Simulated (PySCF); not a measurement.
# Timings for C7H9N: OPBE, mPW1PW91 and more

C7H9N (SMILES C#CC(C#CC)NC) has 17 atoms, and is taken here as neutral and with spin multiplicity 1. An NMR calculation at the mPW1PW91/6-31G* level (130 basis functions) needed 38 s in PySCF, on 1 thread of an AMD EPYC. Every run below took under a minute.

Neighbour distances: C–N 1.45 to 1.46 Å, C–C 1.20 to 1.47 Å, N–H 1.02 Å, C–H 1.05 to 1.10 Å. NMR calculations, computed with PySCF 2.14.0 (with in-house routines). Settings: density fitting. Hardware for each run: 1 thread of an AMD EPYC.

| Method | Basis | Mean C shielding (ppm) | Mean H shielding (ppm) | HOMO–LUMO gap (eV) | Wall time | Notes |
| --- | --- | --- | --- | --- | --- | --- |
| OPBE | 6-31G-J (132 functions) | 136.8 | 30.53 | 5.00 | 38 s | continuum solvent, dimethylsulfoxide |
| revPBE | cc-pVDZ (157 functions) | 140.5 | 29.50 | 4.93 | 58 s | continuum solvent, dimethylsulfoxide; also field gradients and a triplet excitation |
| mPW1PW91 | 6-31G* (130 functions) | 143.0 | 30.37 | 7.51 | 38 s |  |

No ratio to OPBE/6-31G-J is drawn for mPW1PW91/6-31G*, since the runs differ in settings.

Each time is the wall time of a single run on a shared host, where other jobs can slow it. Results belong to these settings; their convergence is not shown here.
